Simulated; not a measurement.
# The cost of calculations on Cs2SnAs2

The system is a crystal of composition Cs2SnAs2. A relaxation of cell and atoms at the r²SCAN+rVV10 level (10 atoms, 6×6×2 k mesh) needed 44 s, on 4 threads of an Intel Xeon 6975P-C (Granite Rapids).

Starting cell: 10 atoms, space group P6_3/mmc, edges of 3.981, 3.981 and 26.156 Å, angles of 90°, 90° and 120°, 35.90 Å³ per atom. Relaxation of cell and atoms, run with an electronic-structure code. Settings: plane waves to 500 eV with PAW; a 6×6×2 k mesh; no spin polarisation. r²SCAN+rVV10 took 44 s on 4 threads of an Intel Xeon 6975P-C (Granite Rapids). Result: relaxed volume 36.58 Å³/atom, no gap.

Starting cell: 10 atoms, space group P6_3/mmc, edges of 5.092, 5.092 and 18.092 Å, angles of 90°, 90° and 120°, 40.63 Å³ per atom. Relaxation of cell and atoms, computed with an electronic-structure code. Settings: plane waves to 420 eV with PAW; a 6×6×2 k mesh; no spin polarisation. PBEsol took 72 s on 4 threads of an Intel Xeon 6975P-C (Granite Rapids). Result: relaxed volume 35.90 Å³/atom, no gap.

The r²SCAN+rVV10 run was launched with `dft run input.yaml --threads 4 --pin off --max-ram 4608MiB --backend cpu --events-out ev --progress --plain --runs-dir out`.

Times are wall-clock times, each measured once on a shared host, where other jobs can slow it. The times of the program are those of a development build of December 2026. The results hold for the settings shown, and need not be converged.
